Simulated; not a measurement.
# C2H5Li at 2 levels of theory: results, times and hardware

C2H5Li (SMILES [Li][CH2]C) has 8 atoms, and is taken here as neutral and with spin multiplicity 3, which need not be its ground state. A run at the PBE0/def2-TZVPD level (136 basis functions) finished in 9.3 s, on 2 threads of an AMD EPYC (Zen 3).

Neighbour distances: C–C 1.54 Å, Li–C 1.99 Å, C–H 1.10 Å. Single point, computed with an electronic-structure code. Settings: def2-TZVPD (136 functions); unrestricted. PBE0 took 9.3 s on 2 threads of an AMD EPYC (Zen 3). Result: energy −86.52233 hartree.

Another geometry was used too. Neighbour distances: C–C 1.54 Å, Li–C 1.93 Å, C–H 1.09 to 1.10 Å. Single point, run with an electronic-structure code. Settings: def2-SVP (62 functions); unrestricted; no search from other starts. r²SCAN-D4 took 4.2 s on 2 threads of an AMD EPYC (Zen 3). Result: energy −86.48519 hartree.

The PBE0/def2-TZVPD run was launched with `dft run input.yaml --threads 2 --pin off --max-ram 4350MiB --events-out events.jsonl --progress --plain --runs-dir runs`.

Times are wall-clock times, each measured once on a shared host, where other jobs can slow it. The program was a development build of December 2026, and later builds may differ in speed. Unless noted, its times include a search for a lower state from other starts. Results belong to these settings; their convergence is not shown here.
